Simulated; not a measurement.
# C7H10O: results and run times by method

C7H10O (SMILES C=CC1(C=O)CCC1) has 18 atoms, and is taken here as neutral and with spin multiplicity 1. A run at the CCSD(T)/def2-SVP level (162 basis functions) needed 2.5 min, on 2 threads of an Intel Xeon at 2.5 GHz (Skylake/Cascade Lake). Every run below took under five minutes.

Neighbour distances: C–O 1.20 Å, C–C 1.34 to 1.56 Å, C–H 1.09 to 1.13 Å. Single points, run with an electronic-structure code. Each run used 2 threads of an Intel Xeon at 2.5 GHz (Skylake/Cascade Lake).

| Method | Basis | Energy (hartree) | Correlation energy (hartree) | Wall time | Notes |
| --- | --- | --- | --- | --- | --- |
| MP2 | def2-TZVPP (388 functions) | −347.21175 | −1.38468 | 74 s | 8 frozen orbitals |
| CCSD(T) | def2-SVP (162 functions) | −346.68983 | −1.24782 | 2.5 min | 8 frozen orbitals |

No cost ratio is given, since the runs differ in settings.

Another geometry was used too. Neighbour distances: C–O 1.20 Å, C–C 1.32 to 1.55 Å, C–H 1.08 to 1.11 Å. Single point, computed with an electronic-structure code. Settings: def2-SVP (162 functions); no search from other starts. r²SCAN-D4 took 6.0 s on 2 threads of an Intel Xeon at 2.5 GHz (Skylake/Cascade Lake). Result: energy −347.46137 hartree, HOMO–LUMO gap 4.27 eV.

The CCSD(T)/def2-SVP run was launched with `dft run input.yaml --threads 2 --pin off --max-ram 5220MiB --events-out events.jsonl --progress --plain --runs-dir runs`.

Each time is the wall time of a single run on a shared host, where other jobs can slow it. The times of the program are those of a development build of December 2026. Unless noted, its times include a search for a lower state from other starts. The results hold for the settings shown, and need not be converged.
